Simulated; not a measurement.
# How long does CCSD(T) take for Sn2SiH2ClF?

Sn2SiH2ClF has 7 atoms, and is taken here as neutral and with spin multiplicity 1. A run at the CCSD(T)/def2-SVP level (112 basis functions) took 13 s, on 2 threads of an Intel Xeon 6975P-C (Granite Rapids).

Neighbour distances include: Sn–Sn 2.94 Å, Sn–Cl 2.56 to 2.73 Å, Sn–Si 2.65 Å, Sn–F 2.39 Å. Single points, run with an electronic-structure code. Settings: core potential. Each one ran with 2 threads of an Intel Xeon 6975P-C (Granite Rapids).

| Method | Basis | Energy (hartree) | Correlation energy (hartree) | HOMO–LUMO gap (eV) | Dipole (D) | Wall time | Notes |
| --- | --- | --- | --- | --- | --- | --- | --- |
| PBE0 | def2-TZVPD (259 functions) | −1279.19073 | – | 3.25 | 2.36 | 9.0 s | also forces |
| MP2 | def2-TZVPP (243 functions) | −1277.11325 | −1.18136 | – | – | 9.3 s | 19 frozen orbitals |
| CCSD(T) | def2-SVP (112 functions) | −1276.19814 | −0.66393 | – | – | 13 s | 19 frozen orbitals |

No ratio to PBE0/def2-TZVPD is drawn for MP2/def2-TZVPP or CCSD(T)/def2-SVP, since the runs differ in settings.

The CCSD(T)/def2-SVP run was launched with `dft run input.yaml --threads 2 --pin off --max-ram 4350MiB --events-out events.jsonl --progress --plain --runs-dir runs`.

Times are wall-clock times, each measured once on a host shared with other jobs, which makes it rough. The times of the program are those of a development build of December 2026. Unless noted, its times include a search for a lower state from other starts. Results belong to these settings; their convergence is not shown here.
